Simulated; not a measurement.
# Mg3N2 at 6 levels of theory: results, times and hardware

Mg3N2 has 5 atoms, and is taken here with a charge of −1 and with spin multiplicity 2. A run at the CCSD(T)/def2-SVPD level (103 basis functions) took 72 s, on 4 threads of an Arm Neoverse V1, building on an earlier run. Every run below took under five minutes.

Neighbour distances: Mg–Mg 2.59 Å, Mg–N 1.91 to 2.05 Å. Single points, run with an electronic-structure code. Settings: unrestricted; no search from other starts; started from an earlier run. Each run used 4 threads of an Arm Neoverse V1.

| Method | Basis | Energy (hartree) | Correlation energy (hartree) | Wall time | Notes |
| --- | --- | --- | --- | --- | --- |
| PBE-D4 | def2-TZVPD (179 functions) | −709.26008 | – | 15 s | also forces |
| r²SCAN-D4 | def2-TZVPD (179 functions) | −709.61188 | – | 25 s |  |
| HF | def2-TZVPD (179 functions) | −707.72664 | – | 12 s |  |
| LC-ωPBE | def2-TZVPD (179 functions) | −709.39991 | – | 16 s |  |
| PBE0-D4 | def2-TZVPD (179 functions) | −709.29296 | – | 20 s |  |
| CCSD(T) | def2-SVPD (103 functions) | −707.85382 | −0.46815 | 72 s | 5 frozen orbitals |

No ratio to PBE-D4/def2-TZVPD is drawn for the higher levels, since the runs differ in settings. The highest filled level lies above zero in at least one run, where the extra charge is then held only by the finite basis. ⟨S²⟩ of the unrestricted determinant reaches 2.68, against 0.75 for a pure spin state. The T1 diagnostic reaches 0.066, so coupled cluster is less dependable here than usual.

The CCSD(T)/def2-SVPD run was launched with `dft run in.yaml --threads 4 --pin off --events-out ev --progress --plain --max-ram 3916MiB`.

Each time is the wall time of a single run on a shared host, where other jobs can slow it. The program was a development build of December 2026, and later builds may differ in speed. The results hold for the settings shown, and need not be converged.
